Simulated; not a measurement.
# How long does r²SCAN take for Ca2AsI?

The system is a crystal of composition Ca2AsI. A run at the r²SCAN level (8 atoms, 6×6×4 k mesh) took 81 s, on 1 thread of an Arm Neoverse V2. Every run below took under five minutes.

Cell: 8 atoms, space group Pmmn, edges of 4.415, 6.116 and 9.380 Å, angles of 90°, 31.66 Å³ per atom. Single points with forces and stress, computed with an electronic-structure code. Settings: no spin polarisation. Each run used 1 thread of an Arm Neoverse V2.

| Method | Basis | k mesh | Gap (eV) | Pressure (GPa) | Largest force (eV/Å) | Wall time |
| --- | --- | --- | --- | --- | --- | --- |
| PBE | PAW, 420 eV | 4×2×2 | 1.57 | 0.0 | 0.045 | 9.7 s |
| r²SCAN | PAW, 500 eV | 6×6×4 | 1.91 | −0.4 | 0.025 | 81 s |

No ratio is drawn from the two times, since the runs differ in settings.

The r²SCAN run was launched with `dft run input.yaml --threads 1 --pin off --max-ram 2560MiB --backend cpu --events-out ev --progress --plain --runs-dir out`.

Times are wall-clock times, each measured once on a host shared with other jobs, which makes it rough. The times of the program are those of a development build of December 2026. Gaps are read on the k mesh, which can miss the band edges. The results hold for the settings shown, and need not be converged.
